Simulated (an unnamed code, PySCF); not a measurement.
# The cost of calculations on C2H5NS

C2H5NS (SMILES CC(N)=S) has 9 atoms, and is taken here as neutral and with spin multiplicity 1. A run at the CCSD(T)/def2-TZVPP level (205 basis functions) took 66 s in the unnamed code, on 2 threads of an Arm Neoverse V2.

Neighbour distances include: C–S 1.64 Å, C–N 1.34 Å, C–C 1.50 Å, N–H 1.01 Å. Single points, computed with the unnamed code. Each run used 2 threads of an Arm Neoverse V2.

| Method | Basis | Energy (hartree) | Correlation energy (hartree) | HOMO–LUMO gap (eV) | Dipole (D) | Wall time | Notes |
| --- | --- | --- | --- | --- | --- | --- | --- |
| BLYP-D4 | def2-TZVPP (205 functions) | −532.19490 | – | 3.07 | – | 1.8 s |  |
| revPBE-D4 | def2-TZVPP (205 functions) | −532.14969 | – | 3.12 | – | 1.8 s |  |
| B97M-V | def2-TZVPP (205 functions) | −532.12970 | – | 3.62 | – | 9.0 s |  |
| r²SCAN-D4 | def2-TZVPP (205 functions) | −532.13424 | – | 3.48 | 4.56 | 5.0 s | also forces |
| HSE06-D4 | def2-TZVPP (205 functions) | −531.92945 | – | 4.43 | – | 2.9 s |  |
| PBE0-D4 | def2-TZVPP (205 functions) | −531.94465 | – | 5.22 | – | 2.5 s |  |
| r²SCANh-D4 | def2-TZVPP (205 functions) | −532.12523 | – | 4.27 | – | 4.7 s |  |
| PBE-QIDH | def2-TZVPP (205 functions) | −531.83168 | – | – | – | 5.5 s | 8 frozen orbitals |
| MP2 | def2-QZVPP (391 functions) | −531.48167 | −0.76809 | – | – | 18 s | 8 frozen orbitals |
| RPA@PBE | def2-TZVPP (205 functions) | −531.82460 | −1.17370 | – | – | 4.7 s | 8 frozen orbitals |
| CCSD(T) | def2-TZVPP (205 functions) | −531.48148 | −0.78555 | – | – | 66 s | 8 frozen orbitals |

On like hardware and at like settings, PBE-QIDH/def2-TZVPP took about 3.1 times as long as BLYP-D4/def2-TZVPP, RPA@PBE/def2-TZVPP about 2.6 times and CCSD(T)/def2-TZVPP about 37 times. No ratio to BLYP-D4/def2-TZVPP is drawn for r²SCAN-D4/def2-TZVPP or MP2/def2-QZVPP, since the runs differ in settings.

Another geometry was used too. Neighbour distances include: C–S 1.65 Å, C–N 1.34 Å, C–C 1.50 Å, N–H 1.01 Å. Single points, run with PySCF 2.14.0 (with in-house routines). Settings: ma-def2-TZVP (176 functions); density fitting. Each run used 1 thread of an Arm Neoverse V1.

| Method | Energy (hartree) | HOMO–LUMO gap (eV) | Dipole (D) |
| --- | --- | --- | --- |
| PBE-D3(BJ) | −531.90297 | 3.01 | 4.48 |
| r²SCAN-D3(BJ) | −532.13261 | 3.40 | 4.63 |
| HF | −530.69305 | 9.74 | 5.06 |
| PBE0-D3(BJ) | −531.94354 | 5.08 | 4.62 |

Neighbour distances at the start include: C–S 1.66 Å, C–N 1.35 Å, C–C 1.51 Å, N–H 1.02 Å. Geometry optimisations, run with the unnamed code.

| Method | Basis | Energy (hartree) | Dipole (D) | Wall time | Hardware |
| --- | --- | --- | --- | --- | --- |
| PBE-D4 | def2-SVP (85 functions) | −531.61171 | 4.31 | 3.0 s | 4 threads, Intel Xeon Platinum 8488C (Sapphire Rapids) |
| r²SCAN-D4 | def2-TZVPP (205 functions) | −532.13413 | 4.57 | 38 s | 4 threads, Arm Neoverse N1 |
| B3LYP-D4 | def2-TZVPP (205 functions) | −532.27047 | 4.48 | 32 s | 4 threads, Arm Neoverse N1 |

No ratio to PBE-D4/def2-SVP is drawn for r²SCAN-D4/def2-TZVPP or B3LYP-D4/def2-TZVPP, since the runs differ in hardware and settings.

The CCSD(T)/def2-TZVPP run was launched with `dft run in.yaml --threads 2 --pin off --events-out ev --progress --plain --max-ram 4352MiB`.

Times are wall-clock times, each measured once on a shared host, where other jobs can slow it. The unnamed code was a development build of December 2026, and later builds may differ in speed. Unless noted, its times include a search for a lower state from other starts. The results hold for the settings shown, and need not be converged.
